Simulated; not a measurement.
# HfCu3: results and run times by method

The system is a crystal of composition HfCu3. A run at the r²SCAN level (4 atoms, 14×14×14 k mesh) took 3.8 min, on 1 thread of an Intel Xeon Platinum 8488C (Sapphire Rapids). Every run below took under five minutes.

Cell: 4 atoms, space group I4/mmm, edges of 4.539 Å, angles of 127°, 127° and 78.2°, 14.44 Å³ per atom. Single points with forces, stress, bands on a path, DOS, Bader charges, populations and fields on a grid, run with an electronic-structure code. Settings: a 14×14×14 k mesh; no spin polarisation. Each one ran with 1 thread of an Intel Xeon Platinum 8488C (Sapphire Rapids).

| Method | Basis | Gap (eV) | Pressure (GPa) | Wall time |
| --- | --- | --- | --- | --- |
| LDA | PAW, 420 eV | none | −11.6 | 1.9 min |
| PBE | PAW, 420 eV | none | 0.0 | 1.9 min |
| r²SCAN | PAW, 500 eV | none | −4.7 | 3.8 min |

No ratio to PBE is drawn for r²SCAN, since the runs differ in settings.

The r²SCAN run was launched with `dft run input.yaml --threads 1 --pin off --max-ram 2560MiB --backend cpu --events-out ev --progress --plain --runs-dir out`.

Times are wall-clock times, each measured once on a shared host, where other jobs can slow it. The times of the program are those of a development build of December 2026. Results belong to these settings; their convergence is not shown here.
